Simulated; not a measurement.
# CPt: results and run times by method

CPt has 2 atoms, and is taken here with a charge of +1 and with spin multiplicity 4, which need not be its ground state. A run at the CCSDT(Q)/def2-SVP level (46 basis functions) took 4.5 min, on 1 thread of an Intel Xeon at 2.5 GHz.

Neighbour distances: Pt–C 1.83 Å. Single points, computed with an electronic-structure code. Settings: def2-SVP (46 functions); core potential. Each one ran with 1 thread of an Intel Xeon at 2.5 GHz.

| Method | Energy (hartree) | Correlation energy (hartree) | Wall time | Notes |
| --- | --- | --- | --- | --- |
| PBE | −156.85407 | – | 26 s | unrestricted |
| r²SCAN | −156.88980 | – | 41 s | unrestricted; also forces |
| HF | −155.79307 | – | 20 s | unrestricted |
| B3LYP | −156.89988 | – | 11 s | unrestricted |
| BHLYP | −156.69658 | – | 12 s | unrestricted |
| r²SCANh | −156.86113 | – | 19 s | unrestricted |
| B2PLYP | −156.57782 | – | 17 s | 5 frozen orbitals; unrestricted |
| MP2 | −156.06489 | −0.28327 | 28 s | 5 frozen orbitals; restricted open-shell |
| RPA@PBE | −156.22055 | −0.47550 | 31 s | 5 frozen orbitals; unrestricted |
| CCSD(T) | −156.18299 | −0.38992 | 3.3 min | 1 frozen orbital; unrestricted; also forces |
| CCSDT(Q) | −156.10143 | −0.30835 | 4.5 min | 5 frozen orbitals; unrestricted |

No ratio to PBE is drawn for the higher levels, because of different settings or searches for a lower state. The T1 diagnostic reaches 0.056, so coupled cluster is less dependable here than usual. A busy host probably lengthened the runs of PBE, HF and MP2.

The CCSDT(Q) run was launched with `dft run in.yaml --threads 1 --pin off --events-out ev --progress --plain --max-ram 2393MiB`.

Each time is the wall time of a single run on a shared host, where other jobs can slow it. The times of the program are those of a development build of December 2026. Unless noted, its times include a search for a lower state from other starts. The results hold for the settings shown, and need not be converged.
